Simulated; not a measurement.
# How long does CCSD(T) take for CHBNSe?

CHBNSe (SMILES [C]#[N+][BH-]=[Se]) has 5 atoms, and is taken here as neutral and with spin multiplicity 2. A run at the CCSD(T)/def2-SVP level (79 basis functions) needed 45 s, on 1 thread of an Intel Xeon at 2.5 GHz (Skylake/Cascade Lake).

Neighbour distances: B–Se 1.90 Å, C–N 1.19 Å, B–N 1.43 Å, B–H 1.22 Å. Single points, run with an electronic-structure code. Settings: unrestricted. Hardware for each run: 1 thread of an Intel Xeon at 2.5 GHz (Skylake/Cascade Lake).
- PBE0 (def2-TZVPD, 177 functions; also forces): 40 s; energy −2519.44257 hartree, dipole 2.54 D
- MP2 (def2-TZVPP, 155 functions; 12 frozen orbitals): 38 s; energy −2518.13239 hartree, correlation energy −0.65262 hartree
- CCSD(T) (def2-SVP, 79 functions; 12 frozen orbitals): 45 s; energy −2517.64323 hartree, correlation energy −0.59452 hartree

No ratio to PBE0/def2-TZVPD is drawn for MP2/def2-TZVPP or CCSD(T)/def2-SVP, since the runs differ in settings.

Another geometry was used too. Neighbour distances: B–Se 1.85 Å, C–N 1.17 Å, B–N 1.41 Å, B–H 1.17 Å. Single point, run with an electronic-structure code. Settings: def2-SVP (79 functions); unrestricted; no search from other starts. r²SCAN-D4 took 7.2 s on 1 thread of an Intel Xeon at 2.5 GHz (Skylake/Cascade Lake). Result: energy −2519.37168 hartree.

The CCSD(T)/def2-SVP run was launched with `dft run input.yaml --threads 1 --pin off --max-ram 2610MiB --events-out events.jsonl --progress --plain --runs-dir runs`.

Times are wall-clock times, each measured once on a shared host, where other jobs can slow it. The program was a development build of December 2026, and later builds may differ in speed. Unless noted, its times include a search for a lower state from other starts. Results belong to these settings; their convergence is not shown here.
